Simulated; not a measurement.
# SiNH8OF: results and run times by method

SiNH8OF has 12 atoms, and is taken here as neutral and with spin multiplicity 1. A run at the CCSD(T)/def2-TZVPP level (247 basis functions) finished in 2.1 min, on 4 threads of an Arm Neoverse V1. Every run below took under five minutes.

Neighbour distances include: Si–F 1.64 Å, Si–N 2.26 Å, Si–H 1.48 to 1.49 Å, O–H 0.96 Å. No bond of normal length joins SiNH6F and H2O, which come within 2.04 Å. The geometry need not be a minimum. Single points, run with an electronic-structure code. Hardware for each run: 4 threads of an Arm Neoverse V1.

| Method | Basis | Energy (hartree) | Correlation energy (hartree) | HOMO–LUMO gap (eV) | Wall time | Notes |
| --- | --- | --- | --- | --- | --- | --- |
| LDA | def2-TZVPP (247 functions) | −521.45107 | – | – | 1.1 s |  |
| PBE-D4 | def2-TZVPP (247 functions) | −523.90464 | – | – | 1.8 s |  |
| B97M-V | def2-TZVPP (247 functions) | −524.15952 | – | – | 7.0 s |  |
| r²SCAN-D4 | def2-TZVPP (247 functions) | −524.16712 | – | – | 3.2 s |  |
| HF | STO-3G (32 functions) | −515.80263 | – | – | 0.10 s |  |
| B3LYP-D4 | def2-TZVPP (247 functions) | −524.34986 | – | – | 2.2 s |  |
| PBE0-D4 | def2-TZVPP (247 functions) | −523.94151 | – | 8.98 | 2.6 s |  |
| ωB97M-V | def2-TZVPP (247 functions) | −524.19439 | – | – | 7.0 s |  |
| PBE-QIDH | def2-TZVPP (247 functions) | −523.82986 | – | – | 4.3 s | 8 frozen orbitals |
| MP2 | def2-QZVPP (481 functions) | −523.50821 | −0.96787 | – | 18 s | 8 frozen orbitals |
| RPA@PBE | def2-TZVPP (247 functions) | −523.91534 | −1.44850 | – | 4.9 s | 8 frozen orbitals |
| CCSD(T) | def2-TZVPP (247 functions) | −523.47955 | −0.96006 | – | 2.1 min | 8 frozen orbitals |

With matching settings and hardware, PBE-QIDH/def2-TZVPP took about 2.4 times as long as PBE-D4/def2-TZVPP, RPA@PBE/def2-TZVPP about 2.8 times and CCSD(T)/def2-TZVPP about 72 times. No ratio to PBE-D4/def2-TZVPP is drawn for MP2/def2-QZVPP, since the runs differ in settings.

The CCSD(T)/def2-TZVPP run was launched with `dft run in.yaml --threads 4 --pin off --events-out ev --progress --plain --max-ram 9574MiB`.

Times are wall-clock times, each measured once on a host shared with other jobs, which makes it rough. The program was a development build of December 2026, and later builds may differ in speed. Unless noted, its times include a search for a lower state from other starts. Results belong to these settings; their convergence is not shown here.
